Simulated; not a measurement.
# Sr3Ta2ZnO9 at 2 levels of theory: results, times and hardware

The system is a crystal of composition Sr3Ta2ZnO9. A run at the r²SCAN level (15 atoms, 5×5×3 k mesh) took 46 s, on 1 thread of an Arm Neoverse V1. Every run below took under a minute.

Cell: 15 atoms, space group P-3m1, edges of 5.725, 5.725 and 7.074 Å, angles of 90°, 90° and 120°, 13.39 Å³ per atom. Single points with forces, stress, populations and field gradients, computed with an electronic-structure code. Settings: a 5×5×3 k mesh; no spin polarisation. Hardware for each run: 1 thread of an Arm Neoverse V1.
- PBE (plane waves to 420 eV with PAW): 22 s; gap 3.48 eV, pressure −0.8 GPa, largest force 0.111 eV/Å
- r²SCAN (plane waves to 500 eV with PAW): 46 s; gap 3.93 eV, pressure −5.4 GPa, largest force 0.232 eV/Å

No ratio is drawn from the two times, since the runs differ in settings.

The r²SCAN run was launched with `dft run input.yaml --threads 1 --pin off --max-ram 2560MiB --backend cpu --events-out ev --progress --plain --runs-dir out`.

Times are wall-clock times, each measured once on a host shared with other jobs, which makes it rough. The times of the program are those of a development build of December 2026. Gaps are read on the k mesh, which can miss the band edges. The results hold for the settings shown, and need not be converged.
